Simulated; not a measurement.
# Nb2Se4 at 3 levels of theory: results, times and hardware

Nb2Se4 has 6 atoms, and is taken here as neutral and with spin multiplicity 5, which need not be its ground state. A run at the PBE0-D4/def2-TZVP level (272 basis functions) took 36 s, on 4 threads of an Arm Neoverse V1, building on an earlier run. Every run below took under a minute.

Neighbour distances: Nb–Nb 2.86 Å, Nb–Se 2.30 to 2.64 Å. Single points, computed with an electronic-structure code. Settings: def2-TZVP (272 functions); unrestricted; no search from other starts; core potential; started from an earlier run. Each one ran with 4 threads of an Arm Neoverse V1.
- PBE-D4: 18 s; energy −9719.02775 hartree
- r²SCAN-D4: 42 s; energy −9720.42641 hartree
- PBE0-D4: 36 s; energy −9719.24671 hartree

No ratio to PBE-D4 is drawn for r²SCAN-D4 or PBE0-D4, because of a start from an earlier run.

The PBE0-D4 run was launched with `dft run in.yaml --threads 4 --pin off --events-out ev --progress --plain --max-ram 4787MiB`.

Each time is the wall time of a single run on a host shared with other jobs, which makes it rough. The program was a development build of December 2026, and later builds may differ in speed. Results belong to these settings; their convergence is not shown here.
